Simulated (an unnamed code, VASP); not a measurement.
# What r²SCAN cost for SrB

The system is a crystal of composition SrB. A run at the r²SCAN level (4 atoms, 5×5×5 k mesh) took 4.9 s in the unnamed code, on 1 thread of an Intel Xeon 6975P-C (Granite Rapids).

Starting cell: 4 atoms, space group Cmcm, edges of 4.470, 5.700 and 3.739 Å, angles of 90°, 90° and 66.9°, 21.91 Å³ per atom. Relaxation of the atoms, run with VASP 6.6.1. Settings: plane waves to 520 eV with PAW (B, Sr_sv); a 6×6×6 k mesh; no spin polarisation; PBE. Result: no gap.

Another cell: 4 atoms, space group Cmcm, edges of 4.413, 5.661 and 3.826 Å, angles of 90°, 90° and 67.1°, 22.00 Å³ per atom. Single point with forces, stress and fields on a grid, computed with the unnamed code. Settings: plane waves to 500 eV with PAW; a 5×5×5 k mesh; no spin polarisation. r²SCAN took 4.9 s on 1 thread of an Intel Xeon 6975P-C (Granite Rapids). Result: no gap, pressure −2.0 GPa, largest force 1.974 eV/Å.

The forces show that the atoms are well away from equilibrium.

The r²SCAN run was launched with `dft run input.yaml --threads 1 --pin off --max-ram 2560MiB --backend cpu --events-out ev --progress --plain --runs-dir out`.

Times are wall-clock times, each measured once on a shared host, where other jobs can slow it. The times of the unnamed code are those of a development build of December 2026. The results hold for the settings shown, and need not be converged.
